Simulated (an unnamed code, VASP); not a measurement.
# In: results and run times by method

The system is a crystal of composition In. A relaxation of cell and atoms at the B3LYP level (1 atom, 6×6×6 k mesh) took 53 s in the unnamed code, on 2 threads of an Arm Neoverse V1.

Starting cell: 1 atom, space group I4/mmm, edges of 3.377 Å, angles of 122.5°, 122.5° and 85.8°, 26.14 Å³ per atom. Relaxations of cell and atoms, computed with the unnamed code. Settings: no spin polarisation.

| Method | Basis | k mesh | Relaxed volume (Å³/atom) | Gap (eV) | Wall time | Hardware |
| --- | --- | --- | --- | --- | --- | --- |
| PBE-D4 | PAW, 420 eV | 11×11×11 | 26.05 | none | 10 s | 2 threads, Arm Neoverse V1 |
| PBEsol | PAW, 420 eV | 11×11×11 | 25.54 | none | 14 s | 2 threads, Arm Neoverse V1 |
| r²SCAN | PAW, 500 eV | 11×11×11 | 26.25 | none | 44 s | 2 threads, Arm Neoverse N1 |
| HF | PAW, 420 eV | 6×6×6 | 30.09 | none | 66 s | 2 threads, Arm Neoverse V2 |
| B3LYP | PAW, 420 eV | 6×6×6 | 28.89 | none | 53 s | 2 threads, Arm Neoverse V1 |
| HSE06 | PAW, 420 eV | 6×6×6 | 25.91 | none | 1.7 min | 1 × NVIDIA H100 + 2 threads, AMD EPYC 7R13 (Zen 3) |
| PBE0 | PAW, 420 eV | 6×6×6 | 26.39 | none | 69 s | 1 × NVIDIA H100 + 2 threads, AMD EPYC 7R13 (Zen 3) |

No ratio to PBE-D4 is drawn for the higher levels, since the runs differ in hardware or settings.

The cell is the same as at the start above. Single points, computed with VASP 6.6.1. Settings: plane waves to 520 eV with PAW (In_d); no spin polarisation.

| Method | k mesh | Gap (eV) | Pressure (GPa) | Notes |
| --- | --- | --- | --- | --- |
| PBE | 11×11×11 | none | 2.0 | also fields on a grid |
| r²SCAN | 11×11×11 | none | 0.3 | also fields on a grid |
| HF | 6×6×6 | none | 5.8 |  |
| HSE06 | 6×6×6 | none | −0.4 |  |

The B3LYP run was launched with `dft run input.yaml --threads 2 --pin off --max-ram 5632MiB --backend cpu --events-out ev --progress --plain --runs-dir out`.

Each time is the wall time of a single run on a host shared with other jobs, which makes it rough. Other jobs may have used the GPU too. The times of the unnamed code are those of a development build of December 2026. The 6×6×6 mesh is coarse, and a denser one would cost more. Results belong to these settings; their convergence is not shown here.
